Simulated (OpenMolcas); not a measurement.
# How long does CCSD(T) take for CH3BNO?

CH3BNO (SMILES N#C[BH2-]O) has 7 atoms, and is taken here with a charge of −1 and with spin multiplicity 1. A run at the CCSD(T)/6-31G** level (71 basis functions) took 28 s in OpenMolcas, on 1 thread of an Arm Neoverse V1. Every run below took under a minute.

Neighbour distances include: C–N 1.16 Å, B–O 1.51 Å, B–C 1.58 Å, O–H 0.96 Å. Single points, computed with OpenMolcas 26.06. Each run used 1 thread of an Arm Neoverse V1.

| Method | Basis | Energy (hartree) | Correlation energy (hartree) | HOMO–LUMO gap (eV) | Wall time | Notes |
| --- | --- | --- | --- | --- | --- | --- |
| PBE | cc-pVDZ (71 functions) | −194.57300 | – | 5.22 | 34 s | also forces |
| HF | def2-SVP (71 functions) | −193.51663 | – | 15.16 | 5.4 s | also forces |
| B3LYP | 6-31G* (66 functions) | −194.80177 | – | 7.46 | 26 s | Cartesian functions; also forces |
| PBE0 | def2-SVP (71 functions) | −194.42854 | – | 7.82 | 25 s | also forces |
| CCSD(T) | 6-31G** (71 functions) | −194.27311 | −0.60543 | – | 28 s | 4 frozen orbitals |

At the same numerical settings on the same kind of machine, PBE0/def2-SVP took about 4.7 times as long as HF/def2-SVP. No ratio to HF/def2-SVP is drawn for B3LYP/6-31G* or CCSD(T)/6-31G**, since the runs differ in settings. The highest filled level lies above zero in at least one run, where the extra charge is then held only by the finite basis.

The CCSD(T)/6-31G** run was launched with `pymolcas job.input > job.log`.

Each time is the wall time of a single run on a host shared with other jobs, which makes it rough. The results hold for the settings shown, and need not be converged.
